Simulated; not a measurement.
# How long does CCSD(T) take for CH3MgS?

CH3MgS has 6 atoms, and is taken here with a charge of −1 and with spin multiplicity 1. A run at the CCSD(T)/def2-TZVPPD level (174 basis functions) finished in 41 s, on 2 threads of an Arm Neoverse V2. Every run below took under a minute.

Neighbour distances: Mg–S 2.20 Å, Mg–C 2.13 Å, C–H 1.10 Å. Single points, run with an electronic-structure code. Settings: def2-TZVPPD (174 functions). Each one ran with 2 threads of an Arm Neoverse V2.
- PBE-D4: 1.6 s; energy −637.93791 hartree
- r²SCAN-D4: 4.1 s; energy −638.20960 hartree
- B3LYP-D4: 2.8 s; energy −638.34053 hartree
- PBE0-D4: 2.2 s; energy −637.99288 hartree, HOMO–LUMO gap 3.63 eV
- ωB97M-V: 9.5 s; energy −638.22776 hartree
- CCSD(T) (7 frozen orbitals): 41 s; energy −637.46697 hartree, correlation energy −0.63084 hartree

On like hardware and at like settings, r²SCAN-D4 took about 2.5 times as long as PBE-D4, ωB97M-V about 5.9 times and CCSD(T) about 26 times.

The CCSD(T) run was launched with `dft run in.yaml --threads 2 --pin off --events-out ev --progress --plain --max-ram 4352MiB`.

Each time is the wall time of a single run on a host shared with other jobs, which makes it rough. The program was a development build of December 2026, and later builds may differ in speed. Unless noted, its times include a search for a lower state from other starts. The results hold for the settings shown, and need not be converged.
